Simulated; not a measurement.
# The cost of calculations on Al11Si5C5N11

The system is a periodic cell of composition Al11Si5C5N11. A run at the HSE06 level (96 atoms, 1×1×1 k mesh) took 23 s, on one NVIDIA GB300 GPU and 8 threads of an Arm Neoverse V2. Every run below took under a minute.

Cell: 96 atoms, space group P1, edges of 9.338, 10.804 and 10.012 Å, angles of 90°, 10.52 Å³ per atom. Single point with forces, populations and analysis of states, computed with an electronic-structure code. Settings: plane waves to 420 eV with PAW; a 1×1×1 k mesh; no spin polarisation. HSE06 took 23 s on one NVIDIA GB300 GPU and 8 threads of an Arm Neoverse V2. Result: gap 3.10 eV, largest force 0.271 eV/Å.

Starting cell: 96 atoms, space group P1, edges of 9.306, 10.746 and 10.007 Å, angles of 90°, 10.42 Å³ per atom. Relaxation of the atoms and part of the cell, run with an electronic-structure code. Further output: populations. Settings: plane waves to 420 eV with PAW; a 1×1×1 shifted k mesh; no spin polarisation; symmetry off. PBEsol took 14 s on one NVIDIA GB300 GPU and 8 threads of an Arm Neoverse V2. Result: relaxed volume 10.52 Å³/atom, gap 2.31 eV.

The HSE06 run was launched with `dft run in.yaml --threads 8 --pin off --max-ram 76000MiB --runs-dir r --events-out ev --progress --plain --backend cuda --devices 0,`.

Times are wall-clock times, each measured once on a shared host, where other jobs can slow it. Other jobs may have used the GPU too. The times of the program are those of a development build of December 2026. Gaps are read on the k mesh, which can miss the band edges. The results hold for the settings shown, and need not be converged.
